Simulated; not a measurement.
What HF and r²SCAN cost for C3H9KN

C3H9KN has 14 atoms, and is taken here with a charge of +1 and with spin multiplicity 1. A run at the r²SCAN-D4/def2-SVP level (125 basis functions) needed 1.2 s, on 2 threads of an AMD EPYC 9R45 (Zen 5).

Neighbour distances: C–C 1.33 to 1.49 Å, N–H 1.01 Å, C–H 1.08 to 1.09 Å. No bond of normal length joins C3H6, K and NH3, which come within 3.37 Å. Single points, run with an electronic-structure code. Hardware for each run: 2 threads of an AMD EPYC 9R45 (Zen 5).

Method     Basis                     Energy (hartree)  Wall time  Notes
r²SCAN-D4  def2-SVP (125 functions)  −773.89172        1.2 s      no search from other starts
HF         STO-3G (42 functions)     −764.16383        0.12 s

No ratio is drawn from the two times, since the runs differ in settings.

The r²SCAN-D4/def2-SVP run was launched with:
    dft run input.yaml --threads 2 --pin off --max-ram 4350MiB --events-out events.jsonl --progress --plain --runs-dir runs

Times are wall-clock times, each measured once on a host shared with other jobs, which makes it rough. The program was a development build of December 2026, and later builds may differ in speed. Unless noted, its times include a search for a lower state from other starts. The results hold for the settings shown, and need not be converged.
